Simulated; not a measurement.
# How long does r²SCAN take for C2H3ClFIn?

C2H3ClFIn has 8 atoms, and is taken here as neutral and with spin multiplicity 1. A run at the r²SCAN-D4/def2-SVP level (101 basis functions) needed 1.1 s, on 2 threads of an Intel Xeon 6975P-C (Granite Rapids). Every run below took under ten seconds.

Neighbour distances: In–Cl 2.44 Å, C–F 1.37 Å, C–C 1.31 Å, C–H 1.07 to 1.08 Å. No bond of normal length joins C2H3F and InCl, which come within 2.68 Å. Single points, run with an electronic-structure code. Hardware for each run: 2 threads of an Intel Xeon 6975P-C (Granite Rapids).

| Method | Basis | Energy (hartree) | HOMO–LUMO gap (eV) | Wall time | Notes |
| --- | --- | --- | --- | --- | --- |
| r²SCAN-D4 | def2-SVP (101 functions) | −827.91071 | 4.24 | 1.1 s | no search from other starts; core potential |
| HF | STO-3G (54 functions) | −6312.05838 | – | 0.36 s |  |

No ratio is drawn from the two times, since the runs differ in settings.

The r²SCAN-D4/def2-SVP run was launched with `dft run input.yaml --threads 2 --pin off --max-ram 4350MiB --events-out events.jsonl --progress --plain --runs-dir runs`.

Times are wall-clock times, each measured once on a shared host, where other jobs can slow it. The program was a development build of December 2026, and later builds may differ in speed. Unless noted, its times include a search for a lower state from other starts. Results belong to these settings; their convergence is not shown here.
